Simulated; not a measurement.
# How long does CCSDT(Q) take for TiO?

TiO has 2 atoms, and is taken here with a charge of +1 and with spin multiplicity 4, which need not be its ground state. A run at the CCSDT(Q)/def2-TZVPP level (95 basis functions) finished in 3.1 min, on one NVIDIA H100 GPU and 2 threads of an AMD EPYC 7R13 (Zen 3). Every run below took under five minutes.

Neighbour distances: Ti–O 1.90 Å. Single points, run with an electronic-structure code. Settings: def2-TZVPP (95 functions); unrestricted.

| Method | Energy (hartree) | Correlation energy (hartree) | Wall time | Hardware | Notes |
| --- | --- | --- | --- | --- | --- |
| PBE | −924.02699 | – | 56 s | 1 × NVIDIA H100 + 2 threads, AMD EPYC 7R13 (Zen 3) |  |
| r²SCAN | −924.26762 | – | 97 s | 1 × NVIDIA H100 + 2 threads, AMD EPYC 7R13 (Zen 3) | also forces |
| HF | −923.05441 | – | 24 s | 1 thread, AMD EPYC 7R13 (Zen 3) |  |
| B3LYP | −924.34950 | – | 21 s | 1 × NVIDIA H100 + 2 threads, AMD EPYC 7R13 (Zen 3) |  |
| r²SCAN0 | −924.24075 | – | 16 s | 1 × NVIDIA H100 + 2 threads, AMD EPYC 7R13 (Zen 3) |  |
| ωB97M-V | −924.26060 | – | 52 s | 1 × NVIDIA H100 + 2 threads, AMD EPYC 7R13 (Zen 3) | also forces |
| B2PLYP | −924.04275 | – | 26 s | 1 × NVIDIA H100 + 2 threads, AMD EPYC 7R13 (Zen 3) | 10 frozen orbitals |
| RPA@PBE | −923.43792 | −0.45003 | 54 s | 1 × NVIDIA H100 + 2 threads, AMD EPYC 7R13 (Zen 3) | 10 frozen orbitals |
| CCSD(T) | −923.30234 | −0.24792 | 35 s | 1 × NVIDIA H100 + 2 threads, AMD EPYC 7R13 (Zen 3) | 10 frozen orbitals |
| CCSDT(Q) | −923.30541 | −0.25099 | 3.1 min | 1 × NVIDIA H100 + 2 threads, AMD EPYC 7R13 (Zen 3) | 10 frozen orbitals |

No ratio to PBE is drawn for the higher levels, because of different settings or searches for a lower state. CCSDT(Q) lies 3.07 millihartree below CCSD(T).

The CCSDT(Q) run was launched with `dft run in.yaml --threads 2 --pin off --events-out ev --progress --plain --max-ram 24576MiB --backend cuda --devices 0, --max-vram 18GiB`.

Each time is the wall time of a single run on a shared host, where other jobs can slow it. Other jobs may have used the GPU too. The times of the program are those of a development build of December 2026. Unless noted, its times include a search for a lower state from other starts. The results hold for the settings shown, and need not be converged.
